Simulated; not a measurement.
# How long does HSE06 take for Mg9CdTe10?

The system is an interface cell of composition Mg9CdTe10. A run at the HSE06 level (20 atoms, 4×4×1 k mesh) needed 37 s, on one NVIDIA GB300 GPU and 8 threads of an Arm Neoverse V2. Every run below took under a minute.

Cell: 20 atoms, edges of 4.589, 4.589 and 31.881 Å, angles of 90°. Single point with forces, populations and analysis of states, computed with an electronic-structure code. Settings: plane waves to 420 eV with PAW; a 4×4×1 k mesh; no spin polarisation. HSE06 took 37 s on one NVIDIA GB300 GPU and 8 threads of an Arm Neoverse V2. Result: gap 2.99 eV, largest force 0.134 eV/Å.

Another structure of this composition, at the start: 20 atoms, edges of 4.589, 4.589 and 32.049 Å, angles of 90°. Relaxation of the atoms and part of the cell, computed with an electronic-structure code. Further output: populations. Settings: plane waves to 420 eV with PAW; a 6×6×1 k mesh; no spin polarisation. PBEsol took 11 s on one NVIDIA GB300 GPU and 8 threads of an Arm Neoverse V2. Result: gap 2.02 eV.

Times are wall-clock times, each measured once on a shared host, where other jobs can slow it. Other jobs may have used the GPU too. The program was a development build of December 2026, and later builds may differ in speed. Gaps lie between the cell's highest filled and lowest empty level on the k mesh. The results hold for the settings shown, and need not be converged.
